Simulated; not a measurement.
# Ta24N39H: results and run times by method

The system is a supercell of composition Ta24N39H with a charge of +2 per cell. A run at the HSE06 level (64 atoms, 1×1×1 shifted k mesh) took 20 s, on one NVIDIA H100 GPU and 4 threads of an AMD EPYC 7R13 (Zen 3), building on an earlier run. Every run below took under a minute.

Cell: 64 atoms, edges of 7.755, 10.212 and 10.235 Å, angles of 90°, 12.67 Å³ per atom. Single points with forces, run with an electronic-structure code. Settings: a 1×1×1 shifted k mesh; no spin polarisation. Hardware for each run: one NVIDIA H100 GPU and 4 threads of an AMD EPYC 7R13 (Zen 3).
- LDA (plane waves to 420 eV with PAW (an earlier set)): 6.2 s; gap 1.98 eV, largest force 0.173 eV/Å
- r²SCAN (plane waves to 500 eV with PAW (an earlier set)): 2.6 s; gap 2.39 eV, largest force 0.328 eV/Å
- HSE06 (plane waves to 420 eV with PAW (an earlier set); started from an earlier run; also populations and analysis of states): 20 s; gap 3.13 eV, largest force 0.470 eV/Å

No ratio to LDA is drawn for r²SCAN or HSE06, since the runs differ in settings. From LDA to HSE06 the gap goes from 1.98 to 3.13 eV.

Each time is the wall time of a single run on a shared host, where other jobs can slow it. Other jobs may have used the GPU too. The times of the program are those of a development build of December 2026. Gaps lie between the cell's highest filled and lowest empty level on the k mesh. The 1×1×1 mesh is coarse, and a denser one would cost more. Results belong to these settings; their convergence is not shown here.
